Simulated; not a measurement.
# What PBE and CCSD(T) cost for AuB7

AuB7 has 8 atoms, and is taken here with a charge of +1 and with spin multiplicity 2. A run at the CCSD(T)/def2-SVP level (130 basis functions) took 1.9 min, on 4 threads of an Arm Neoverse V2, building on an earlier run. Every run below took under five minutes.

Neighbour distances: Au–B 1.93 Å, B–B 1.54 to 1.91 Å. Single points, computed with an electronic-structure code. Settings: unrestricted; no search from other starts; core potential; started from an earlier run. Each run used 4 threads of an Arm Neoverse V2.

| Method | Basis | Energy (hartree) | Correlation energy (hartree) | Wall time | Notes |
| --- | --- | --- | --- | --- | --- |
| LDA | def2-TZVP (257 functions) | −307.11180 | – | 3.2 s |  |
| PBE-D4 | def2-TZVP (257 functions) | −309.00925 | – | 7.0 s | also forces |
| r²SCAN-D4 | def2-TZVP (257 functions) | −309.17576 | – | 15 s |  |
| HF | def2-TZVP (257 functions) | −307.08835 | – | 15 s |  |
| PBE0-D4 | def2-TZVP (257 functions) | −308.97276 | – | 13 s |  |
| r²SCAN0-D4 | def2-TZVP (257 functions) | −309.08829 | – | 40 s |  |
| MP2 | def2-TZVP (257 functions) | −308.11261 | −1.02425 | 10 s | 7 frozen orbitals |
| CCSD(T) | def2-SVP (130 functions) | −307.83818 | −0.94509 | 1.9 min | 7 frozen orbitals |

No ratio to PBE-D4/def2-TZVP is drawn for the higher levels, since the runs differ in settings. ⟨S²⟩ of the unrestricted determinant reaches 1.70, against 0.75 for a pure spin state. The T1 diagnostic reaches 0.056, so coupled cluster is less dependable here than usual.

The CCSD(T)/def2-SVP run was launched with `dft run in.yaml --threads 4 --pin off --events-out ev --progress --plain --max-ram 4787MiB`.

Each time is the wall time of a single run on a host shared with other jobs, which makes it rough. The program was a development build of December 2026, and later builds may differ in speed. Results belong to these settings; their convergence is not shown here.
